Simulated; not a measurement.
AlSiH2ClF: results and run times by method

AlSiH2ClF (SMILES F[SiH2][Al+][Cl]) has 6 atoms, and is taken here with a charge of +1 and with spin multiplicity 1. A run at the CCSD(T)/def2-TZVP level (154 basis functions) took 39 s, on 1 thread of an Arm Neoverse V2. Every run below took under a minute.

Neighbour distances: Al–Cl 2.06 Å, Al–Si 2.55 Å, Si–F 1.62 Å, Si–H 1.49 Å. Single points, computed with an electronic-structure code. Hardware for each run: 1 thread of an Arm Neoverse V2.

Method   Basis                       Energy (hartree)  Correlation energy (hartree)  HOMO–LUMO gap (eV)  Wall time  Notes
PBE0     def2-TZVPD (190 functions)  −1092.58739       –                             6.59                11 s       also forces
CCSD(T)  def2-TZVP (154 functions)   −1091.54037       −0.65143                      –                   39 s       16 frozen orbitals

No ratio is drawn from the two times, since the runs differ in settings.

Another geometry was used too. Neighbour distances: Al–Cl 1.99 Å, Al–Si 2.48 Å, Si–F 1.60 Å, Si–H 1.47 Å. Single point, run with an electronic-structure code. Settings: def2-SVP (78 functions); no search from other starts. r²SCAN-D4 took 3.0 s on 1 thread of an Arm Neoverse V2. Result: energy −1092.46361 hartree, HOMO–LUMO gap 5.23 eV.

The CCSD(T)/def2-TZVP run was launched with:
    dft run input.yaml --threads 1 --pin off --max-ram 2610MiB --events-out events.jsonl --progress --plain --runs-dir runs

Times are wall-clock times, each measured once on a host shared with other jobs, which makes it rough. The times of the program are those of a development build of December 2026. Unless noted, its times include a search for a lower state from other starts. The results hold for the settings shown, and need not be converged.
